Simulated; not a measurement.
# The cost of calculations on Pb3Sn2Se5

The system is a crystal of composition Pb3Sn2Se5. A run at the r²SCAN level (10 atoms, 12×12×12 k mesh) needed 3.2 min, on 4 threads of an AMD EPYC 9R45 (Zen 5). Every run below took under ten minutes.

Cell: 10 atoms, space group R-3m, edges of 17.960 Å, angles of 13.9°, 29.18 Å³ per atom. Single points with forces and stress, computed with an electronic-structure code. Settings: no spin polarisation.

| Method | Basis | k mesh | Gap (eV) | Pressure (GPa) | Largest force (eV/Å) | Wall time | Hardware | Notes |
| --- | --- | --- | --- | --- | --- | --- | --- | --- |
| LDA | PAW, 420 eV | 12×12×12 | none | −4.2 | 0.015 | 8.0 min | 4 threads, Intel Xeon at 2.5 GHz (Skylake/Cascade Lake) | also bands on a path, DOS, Bader charges and populations |
| PBE | PAW, 420 eV | 6×6×6 | 0.03 | −0.1 | 0.013 | 4.7 s | 4 threads, AMD EPYC 9R45 (Zen 5) |  |
| r²SCAN | PAW, 500 eV | 12×12×12 | 0.24 | −1.0 | 0.003 | 3.2 min | 4 threads, AMD EPYC 9R45 (Zen 5) | also bands on a path, DOS, Bader charges, populations and fields on a grid |

No ratio to PBE is drawn for r²SCAN, since the runs differ in settings.

The r²SCAN run was launched with `dft run input.yaml --threads 4 --pin off --max-ram 8192MiB --backend cpu --events-out ev --progress --plain --runs-dir out`.

Each time is the wall time of a single run on a host shared with other jobs, which makes it rough. The program was a development build of December 2026, and later builds may differ in speed. Gaps are read on the k mesh, which can miss the band edges. The results hold for the settings shown, and need not be converged.
